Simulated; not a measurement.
# How long does r²SCAN take for GePNH2O?

GePNH2O (SMILES [H][O+]=[PH+][N]=[Ge-2]) has 6 atoms, and is taken here as neutral and with spin multiplicity 1. A run at the r²SCAN-D4/def2-SVP level (88 basis functions) needed 1.3 s, on 2 threads of an Arm Neoverse V2. Every run below took under ten seconds.

Neighbour distances include: Ge–N 1.65 Å, P–O 1.65 Å, P–N 1.68 Å, P–H 1.41 Å. Single points, run with an electronic-structure code. Each one ran with 2 threads of an Arm Neoverse V2.

| Method | Basis | Energy (hartree) | Wall time | Notes |
| --- | --- | --- | --- | --- |
| r²SCAN-D4 | def2-SVP (88 functions) | −2548.96886 | 1.3 s | no search from other starts |
| HF | STO-3G (39 functions) | −2517.38208 | 0.16 s |  |

No cost ratio is given, since the runs differ in settings.

The r²SCAN-D4/def2-SVP run was launched with `dft run input.yaml --threads 2 --pin off --max-ram 4350MiB --events-out events.jsonl --progress --plain --runs-dir runs`.

Each time is the wall time of a single run on a shared host, where other jobs can slow it. The program was a development build of December 2026, and later builds may differ in speed. Unless noted, its times include a search for a lower state from other starts. Results belong to these settings; their convergence is not shown here.
